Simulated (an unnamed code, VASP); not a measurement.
# Al3Si6As3: results and run times by method

The system is an interface cell of composition Al3Si6As3. A run at the r²SCAN level (12 atoms, 9×9×2 k mesh) finished in 48 min in VASP, with 1 MPI rank on an AMD EPYC (Zen 5).

Cell: 12 atoms, edges of 4.015, 4.015 and 23.687 Å, angles of 120.6°, 59.4° and 120°. Single point with forces and stress, computed with VASP 6.6.1. Settings: plane waves to 440 eV with PAW (Al, As, Si); a 9×9×2 k mesh; no spin polarisation; symmetry off. r²SCAN took 48 min with 1 MPI rank on an AMD EPYC (Zen 5). Result: gap 0.51 eV, largest force 0.020 eV/Å.

The time of r²SCAN includes a first step with PBE, which took 8.3 min.

Another structure of this composition, at the start: 12 atoms, edges of 4.050, 4.050 and 23.803 Å, angles of 120.7°, 59.3° and 120°. Relaxation of the atoms and part of the cell, computed with the unnamed code. Further output: populations and fields on a grid. Settings: plane waves to 420 eV with PAW; a 9×9×2 k mesh; no spin polarisation; PBE. Result: gap 0.30 eV.

Each step of the r²SCAN run was launched with `mpirun -np 1 vasp_std > vasp.out`.

Each time is the wall time of a single run on a shared host, where other jobs can slow it. The unnamed code was a development build of December 2026. Gaps lie between the cell's highest filled and lowest empty level on the k mesh. Results belong to these settings; their convergence is not shown here.
